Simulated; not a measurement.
# What PBEsol and HSE06 cost for C48H7

The system is a slab of composition C48H7. A run at the HSE06 level (55 atoms, 2×2×1 k mesh) took 8.9 min, on 7 threads of an Arm Neoverse V2. Every run below took under ten minutes.

Starting cell: 55 atoms, edges of 5.026, 5.026 and 26.272 Å, angles of 90°, 90° and 120°. Relaxation of the atoms, computed with an electronic-structure code. Further output: populations. Settings: plane waves to 420 eV with PAW; a 3×3×1 k mesh; spin-polarised. PBEsol took 98 s on 7 threads of an Arm Neoverse V2. Result: gap 1.10 eV, net moment 1.00 μB.

Another structure of this composition: 55 atoms, edges of 5.026, 5.026 and 25.273 Å, angles of 90°. Single point with forces, populations and analysis of states, run with an electronic-structure code. Settings: plane waves to 420 eV with PAW; a 2×2×1 k mesh; spin-polarised. HSE06 took 8.9 min on 7 threads of an Arm Neoverse V2. Result: gap 2.88 eV, largest force 0.366 eV/Å, net moment 1.00 μB.

Each time is the wall time of a single run on a shared host, where other jobs can slow it. The times of the program are those of a development build of December 2026. With spin, its times can include a search for a lower state. Gaps lie between the cell's highest filled and lowest empty level on the k mesh. Results belong to these settings; their convergence is not shown here.
